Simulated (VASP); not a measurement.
Na27TeCl26 at 2 levels of theory: results, times and hardware

The system is a supercell of composition Na27TeCl26 with a charge of −1 per cell. A run at the r²SCAN level (54 atoms, 2×2×2 k mesh) needed 13 min in VASP, with 4 MPI ranks on an AMD EPYC 7R13 (Zen 3).

Cell: 54 atoms, edges of 8.580 Å, angles of 90°, 11.70 Å³ per atom. Single points with forces and stress, computed with VASP 6.6.1. Settings: a 2×2×2 k mesh; no spin polarisation.

Method  Basis                        Largest force (eV/Å)  Wall time  Hardware                            Notes
PBE     PAW (Cl, Na_pv, Te), 400 eV  0.014                 8.8 min    1 MPI rank, Intel Xeon
r²SCAN  PAW (Cl, Na_pv, Te), 440 eV  0.042                 13 min     4 MPI ranks, AMD EPYC 7R13 (Zen 3)  also field gradients

No cost ratio is given, since the runs differ in hardware and settings. The time of r²SCAN includes a first step with PBE, which took 5.3 min. A busy host probably lengthened the run of r²SCAN.

Each step of the r²SCAN run was launched with:
    mpirun -np 4 vasp_std > vasp.out

Times are wall-clock times, each measured once on a shared host, where other jobs can slow it. Results belong to these settings; their convergence is not shown here.
